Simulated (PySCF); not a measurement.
# Timings for Si2H6S2O: PBE, B3LYP and more

Si2H6S2O (SMILES S[SiH2]O[SiH2]S) has 11 atoms, and is taken here as neutral and with spin multiplicity 1. An NMR calculation at the B3LYP/pcSseg-2 level (292 basis functions) finished in 45 s in PySCF, on 1 thread of an Arm Neoverse V1. Every run below took under five minutes.

Neighbour distances: Si–S 2.14 Å, Si–O 1.66 Å, S–H 1.35 Å, Si–H 1.49 Å. NMR calculations, computed with PySCF 2.14.0 (with in-house routines). Settings: pcSseg-2 (292 functions); density fitting. Each run used 1 thread of an Arm Neoverse V1.

| Method | Mean H shielding (ppm) | HOMO–LUMO gap (eV) | Wall time |
| --- | --- | --- | --- |
| KT3 | 27.21 | 5.47 | 53 s |
| PBE | 26.80 | 5.43 | 52 s |
| B3LYP | 27.31 | 7.01 | 45 s |
| CAM-B3LYP | 27.30 | 9.76 | 61 s |
| PBE0 | 27.06 | 7.51 | 41 s |

On like hardware and at like settings, B3LYP took about 0.86 times as long as PBE. A ratio under one can come from fewer iterations or a quieter host. No ratio to PBE is drawn for CAM-B3LYP or PBE0, because of possibly different loads on the hosts.

Each time is the wall time of a single run on a shared host, where other jobs can slow it. The results hold for the settings shown, and need not be converged.
